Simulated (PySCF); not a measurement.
# Timings for C3H6F2O2Si: PBE0 and B3LYP

C3H6F2O2Si (SMILES C=C(O[SiH3])OC(F)F) has 14 atoms, and is taken here as neutral and with spin multiplicity 1. An NMR calculation at the B3LYP/pcSseg-1 level (173 basis functions) took 57 s in PySCF, on 1 thread of an Intel Xeon at 2.5 GHz. Every run below took under five minutes.

Neighbour distances include: Si–O 1.70 Å, C–F 1.33 to 1.34 Å, C–O 1.33 to 1.37 Å, C–C 1.34 Å. NMR calculations, run with PySCF 2.14.0 (with in-house routines). Settings: pcSseg-1 (173 functions); density fitting. Each one ran with 1 thread of an Intel Xeon at 2.5 GHz.

| Method | Mean C shielding (ppm) | Mean H shielding (ppm) | HOMO–LUMO gap (eV) | Wall time | Notes |
| --- | --- | --- | --- | --- | --- |
| B3LYP | 61.2 | 26.79 | 6.71 | 57 s |  |
| PBE0 | 67.6 | 26.50 | 7.28 | 63 s | continuum solvent, dichloromethane |

No cost ratio is given, since the runs differ in settings.

Each time is the wall time of a single run on a host shared with other jobs, which makes it rough. Results belong to these settings; their convergence is not shown here.
